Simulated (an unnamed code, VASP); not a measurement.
# YbPO4 at 3 levels of theory: results, times and hardware

The system is a crystal of composition YbPO4. A run at the r²SCAN level (12 atoms, 4×4×4 k mesh) finished in VASP, with 1 MPI rank on an Intel Xeon Platinum 8488C (Sapphire Rapids).

Cell: 12 atoms, space group I4_1/amd, edges of 5.761 Å, angles of 106°, 106° and 116.7°, 12.12 Å³ per atom. Single points with forces, stress and populations, run with the unnamed code. Settings: plane waves to 420 eV with PAW; spin-polarised. Each one ran with 1 thread of an Intel Xeon 6975P-C (Granite Rapids).
- PBE (6×6×6 mesh): 57 s; no gap, pressure 0.0 GPa, largest force 0.005 eV/Å, net moment 2.00 μB
- PBEsol (8×8×8 mesh; also bands on a path, DOS and fields on a grid): 3.5 min; no gap, pressure −5.1 GPa, largest force 0.066 eV/Å, net moment 2.00 μB

No ratio is drawn from the two times, since the runs differ in settings.

Another cell: 12 atoms, space group I4_1/amd, edges of 5.743 Å, angles of 106.1°, 106.1° and 116.4°, 12.02 Å³ per atom. Single point with forces, stress and populations, computed with VASP 6.6.1. Settings: plane waves to 520 eV with PAW (O, P, Yb); a 4×4×4 k mesh; no spin polarisation; r²SCAN with 1 MPI rank on an Intel Xeon Platinum 8488C (Sapphire Rapids). Result: no gap, pressure −13.8 GPa, largest force 3.820 eV/Å.

The forces show that the atoms are well away from equilibrium. r²SCAN includes a first step with PBE.

Each step of the r²SCAN run was launched with `mpirun -np 1 vasp_std > vasp.out`.

Times are wall-clock times, each measured once on a host shared with other jobs, which makes it rough. The times of the unnamed code are those of a development build of December 2026. With spin, its times can include a search for a lower state. Results belong to these settings; their convergence is not shown here.
